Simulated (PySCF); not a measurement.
# Timings for C2H7FOSi2: PBE, B3LYP and more

C2H7FOSi2 has 13 atoms, and is taken here as neutral and with spin multiplicity 1. An NMR calculation at the B3LYP/pcSseg-1 level (151 basis functions) finished in 25 s in PySCF, on 1 thread of an Arm Neoverse N1. Every run below took under a minute.

Neighbour distances include: Si–Si 2.64 Å, Si–O 1.67 Å, Si–C 1.89 to 1.93 Å, C–F 1.39 Å. NMR calculations, run with PySCF 2.14.0 (with in-house routines). Settings: pcSseg-1 (151 functions); density fitting. Hardware for each run: 1 thread of an Arm Neoverse N1.

| Method | Mean C shielding (ppm) | Mean H shielding (ppm) | HOMO–LUMO gap (eV) | Wall time |
| --- | --- | --- | --- | --- |
| BLYP | 132.5 | 27.97 | 5.27 | 34 s |
| PBE | 138.4 | 27.72 | 5.22 | 34 s |
| B3LYP | 138.2 | 28.07 | 7.09 | 25 s |
| LC-ωPBE | 150.1 | 28.11 | 12.42 | 44 s |
| PBE0 | 145.0 | 27.91 | 7.50 | 25 s |

With matching settings and hardware, PBE0 took about 0.72 times as long as PBE. A ratio under one can come from fewer iterations or a quieter host.

Times are wall-clock times, each measured once on a host shared with other jobs, which makes it rough. Results belong to these settings; their convergence is not shown here.
